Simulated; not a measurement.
The cost of calculations on Al2S3

Al2S3 has 5 atoms, and is taken here as neutral and with spin multiplicity 5, which need not be its ground state. A run at the MP2/def2-TZVP level (185 basis functions) needed 7.5 s, on 4 threads of an Arm Neoverse V1, building on an earlier run.

Neighbour distances: Al–S 2.19 to 2.34 Å, Al–Al 2.57 Å. Single points, run with an electronic-structure code. Settings: def2-TZVP (185 functions); unrestricted; no search from other starts; started from an earlier run. Hardware for each run: 4 threads of an Arm Neoverse V1.

Method     Energy (hartree)  Correlation energy (hartree)  Wall time  Notes
PBE-D4     −1678.76452       –                             7.5 s
r²SCAN-D4  −1679.40871       –                             19 s
HF         −1676.54984       –                             12 s
LC-ωPBE    −1678.98553       –                             10 s
PBE0-D4    −1678.89517       –                             12 s
MP2        −1677.11928       −0.56943                      7.5 s      25 frozen orbitals

No ratio to PBE-D4 is drawn for the higher levels, because of a start from an earlier run.

The MP2 run was launched with:
    dft run in.yaml --threads 4 --pin off --events-out ev --progress --plain --max-ram 4787MiB

Times are wall-clock times, each measured once on a host shared with other jobs, which makes it rough. The program was a development build of December 2026, and later builds may differ in speed. Results belong to these settings; their convergence is not shown here.
